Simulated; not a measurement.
# What PBE and B3LYP cost for CHBClF

CHBClF has 5 atoms, and is taken here as neutral and with spin multiplicity 1. A run at the B3LYP-D4/def2-TZVPP level (149 basis functions) took 3.1 s, on 2 threads of an Arm Neoverse V1. Every run below took under ten seconds.

Neighbour distances: C–F 1.29 Å, B–C 1.55 Å, C–H 1.09 Å. No bond of normal length joins CHBF and Cl, which come within 2.42 Å. Single points, computed with an electronic-structure code. Settings: def2-TZVPP (149 functions). Each one ran with 2 threads of an Arm Neoverse V1.

| Method | Energy (hartree) | HOMO–LUMO gap (eV) | Wall time |
| --- | --- | --- | --- |
| PBE-D4 | −623.04289 | – | 4.0 s |
| r²SCAN-D4 | −623.28700 | – | 6.0 s |
| B3LYP-D4 | −623.42335 | – | 3.1 s |
| PBE0-D4 | −623.05545 | 1.57 | 2.2 s |
| ωB97M-V | −623.29777 | – | 9.0 s |

With matching settings and hardware, r²SCAN-D4 took about 1.5 times as long as PBE-D4, and ωB97M-V about 2.2 times.

The B3LYP-D4 run was launched with `dft run in.yaml --threads 2 --pin off --events-out ev --progress --plain --max-ram 4352MiB`.

Each time is the wall time of a single run on a shared host, where other jobs can slow it. The program was a development build of December 2026, and later builds may differ in speed. Unless noted, its times include a search for a lower state from other starts. Results belong to these settings; their convergence is not shown here.
